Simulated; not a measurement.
BeF2 at 5 levels of theory: results, times and hardware

The system is a crystal of composition BeF2. A run at the HSE06 level (9 atoms, 6×6×4 k mesh) took 87 s, on one NVIDIA H100 GPU and 2 threads of an AMD EPYC 7R13 (Zen 3). Every run below took under five minutes.

Cell: 9 atoms, space group P3_121, edges of 4.680, 4.680 and 5.138 Å, angles of 90°, 90° and 120°, 10.83 Å³ per atom. Single points with forces and stress, computed with an electronic-structure code. Settings: no spin polarisation.

Method  Basis        k mesh  Gap (eV)  Pressure (GPa)  Largest force (eV/Å)  Wall time  Hardware                                            Notes
PBE     PAW, 420 eV  6×6×6   8.63      3.8             0.137                 7.9 s      2 threads, AMD EPYC 7R13 (Zen 3)                    also bands on a path and fields on a grid
r²SCAN  PAW, 500 eV  6×6×4   9.43      0.0             0.001                 8.7 s      2 threads, Arm Neoverse V1
HSE06   PAW, 420 eV  6×6×4   10.91     0.6             0.059                 87 s       1 × NVIDIA H100 + 2 threads, AMD EPYC 7R13 (Zen 3)  also bands on a path
PBE0    PAW, 420 eV  6×6×4   11.69     0.6             0.060                 48 s       1 × NVIDIA H100 + 2 threads, AMD EPYC 7R13 (Zen 3)  also bands on a path and fields on a grid

No ratio to PBE is drawn for r²SCAN, HSE06 or PBE0, since the runs differ in hardware and settings.

Starting cell: 9 atoms, space group P3_121, edges of 4.739, 4.739 and 5.188 Å, angles of 90°, 90° and 120°, 11.21 Å³ per atom. Relaxations of cell and atoms, run with an electronic-structure code. Settings: a 6×6×6 k mesh; no spin polarisation.

Method      Basis                         Relaxed volume (Å³/atom)  Gap (eV)  Wall time  Hardware                                                Notes
PBE-D3(BJ)  PAW (an earlier set), 420 eV  11.20                     8.49      19 s       4 threads, AMD EPYC 7R43 (Zen 3)                        also fields on a grid
r²SCAN      PAW (an earlier set), 500 eV  10.84                     9.43      47 s       4 threads, Intel Xeon Platinum 8488C (Sapphire Rapids)

No ratio is drawn from the two times, since the runs differ in hardware and settings.

The r²SCAN (relaxation) run was launched with:
    dft run input.yaml --threads 4 --pin off --max-ram 10240MiB --backend cpu --events-out ev --progress --plain --runs-dir out

Each time is the wall time of a single run on a shared host, where other jobs can slow it. Other jobs may have used the GPU too. The times of the program are those of a development build of December 2026. Gaps are read on the k mesh, which can miss the band edges. Results belong to these settings; their convergence is not shown here.
